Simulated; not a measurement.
# What PBE and CCSDT(Q) cost for BN2

BN2 has 3 atoms, and is taken here as neutral and with spin multiplicity 2. A run at the CCSDT(Q)/cc-pVDZ level (42 basis functions) finished in 3.0 min, on 1 thread of an AMD EPYC. Every run below took under five minutes.

Neighbour distances: N–N 1.17 Å, B–N 1.31 Å. Single points, computed with an electronic-structure code. Settings: unrestricted. Each run used 1 thread of an AMD EPYC.

| Method | Basis | Energy (hartree) | Correlation energy (hartree) | Wall time | Notes |
| --- | --- | --- | --- | --- | --- |
| PBE | cc-pVDZ (42 functions) | −134.04315 | – | 15 s |  |
| B97M-V | cc-pVDZ (42 functions) | −134.19729 | – | 39 s |  |
| r²SCAN | cc-pVDZ (42 functions) | −134.13073 | – | 30 s |  |
| HF | cc-pVDZ (42 functions) | −133.46325 | – | 3.7 s |  |
| B3LYP | cc-pVDZ (42 functions) | −134.20217 | – | 12 s |  |
| PBE0 | cc-pVDZ (42 functions) | −134.03876 | – | 8.5 s |  |
| ωB97M-V | cc-pVDZ (42 functions) | −134.16133 | – | 10 s |  |
| B2PLYP | cc-pVDZ (42 functions) | −134.07133 | – | 15 s | 3 frozen orbitals |
| MP2 | 6-31G* (45 functions) | −133.77558 | −0.32665 | 7.5 s | 3 frozen orbitals |
| RPA@PBE | cc-pVDZ (42 functions) | −133.99160 | −0.57050 | 18 s | 3 frozen orbitals |
| CCSD(T) | cc-pVDZ (42 functions) | −133.84353 | −0.38028 | 26 s | 3 frozen orbitals |
| CCSDT(Q) | cc-pVDZ (42 functions) | −133.84732 | −0.38407 | 3.0 min | 3 frozen orbitals |

No ratio to PBE/cc-pVDZ is drawn for the higher levels, because of different settings or searches for a lower state. ⟨S²⟩ of the unrestricted determinant reaches 1.44, against 0.75 for a pure spin state. CCSDT(Q)/cc-pVDZ lies 3.79 millihartree below CCSD(T)/cc-pVDZ. The T1 diagnostic reaches 0.084, so coupled cluster is less dependable here than usual.

The CCSDT(Q)/cc-pVDZ run was launched with `dft run in.yaml --threads 1 --pin off --events-out ev --progress --plain --max-ram 2393MiB`.

Times are wall-clock times, each measured once on a shared host, where other jobs can slow it. The times of the program are those of a development build of December 2026. Unless noted, its times include a search for a lower state from other starts. Results belong to these settings; their convergence is not shown here.
